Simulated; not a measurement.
# Timings for CH5NZn: PBE, CCSD(T) and more

CH5NZn has 8 atoms, and is taken here with a charge of +1 and with spin multiplicity 2. A run at the CCSD(T)/def2-TZVPP level (196 basis functions) needed 2.1 min, on 4 threads of an Arm Neoverse V2. Every run below took under five minutes.

Neighbour distances: Zn–N 1.82 Å, Zn–C 1.93 Å, N–H 1.01 Å, C–H 1.09 Å. Single points, computed with an electronic-structure code. Settings: unrestricted. Each run used 4 threads of an Arm Neoverse V2.

| Method | Basis | Energy (hartree) | Correlation energy (hartree) | Wall time | Notes |
| --- | --- | --- | --- | --- | --- |
| PBE-D4 | def2-TZVPP (196 functions) | −1874.59365 | – | 2.3 s |  |
| r²SCAN-D4 | def2-TZVPP (196 functions) | −1874.91573 | – | 6.0 s |  |
| B3LYP-D4 | def2-TZVPP (196 functions) | −1875.04343 | – | 3.4 s |  |
| PBE0-D4 | def2-TZVPP (196 functions) | −1874.61973 | – | 3.3 s |  |
| ωB97M-V | def2-TZVPP (196 functions) | −1874.82758 | – | 9.5 s |  |
| B2PLYP | def2-TZVPP (196 functions) | −1874.61642 | – | 7.0 s | 11 frozen orbitals |
| MP2 | def2-QZVPP (364 functions) | −1873.75673 | −0.91774 | 19 s | 11 frozen orbitals |
| CCSD(T) | def2-TZVPP (196 functions) | −1873.66047 | −0.86787 | 2.1 min | 11 frozen orbitals |

No ratio to PBE-D4/def2-TZVPP is drawn for the higher levels, because of different settings or searches for a lower state.

The CCSD(T)/def2-TZVPP run was launched with `dft run in.yaml --threads 4 --pin off --events-out ev --progress --plain --max-ram 10444MiB`.

Each time is the wall time of a single run on a shared host, where other jobs can slow it. The program was a development build of December 2026, and later builds may differ in speed. Unless noted, its times include a search for a lower state from other starts. Results belong to these settings; their convergence is not shown here.
